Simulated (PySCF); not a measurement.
# GaH2S at 2 levels of theory: results, times and hardware

GaH2S has 4 atoms, and is taken here with a charge of +1 and with spin multiplicity 1. An NMR calculation at the PBE0/pcSseg-3 level (233 basis functions) took 37 s in PySCF, on 1 thread of an Arm Neoverse N1. Every run below took under a minute.

Neighbour distances: Ga–S 2.80 Å, S–H 1.35 Å. TDDFT calculation with polarisability, computed with PySCF 2.14.0 (with in-house routines). Settings: def2-TZVPD (118 functions); density fitting. CAM-B3LYP (6 singlets and 2 triplets) took 7.7 s on 1 thread of an Arm Neoverse N1. Result: lowest singlet excitation 4.80 eV, HOMO–LUMO gap 7.96 eV.

The geometry is the same as above. NMR calculation with field gradients, computed with PySCF 2.14.0 (with in-house routines). Settings: pcSseg-3 (233 functions); density fitting. PBE0 took 37 s on 1 thread of an Arm Neoverse N1. Result: mean H shielding 28.19 ppm, HOMO–LUMO gap 5.80 eV.

Each time is the wall time of a single run on a host shared with other jobs, which makes it rough. Results belong to these settings; their convergence is not shown here.
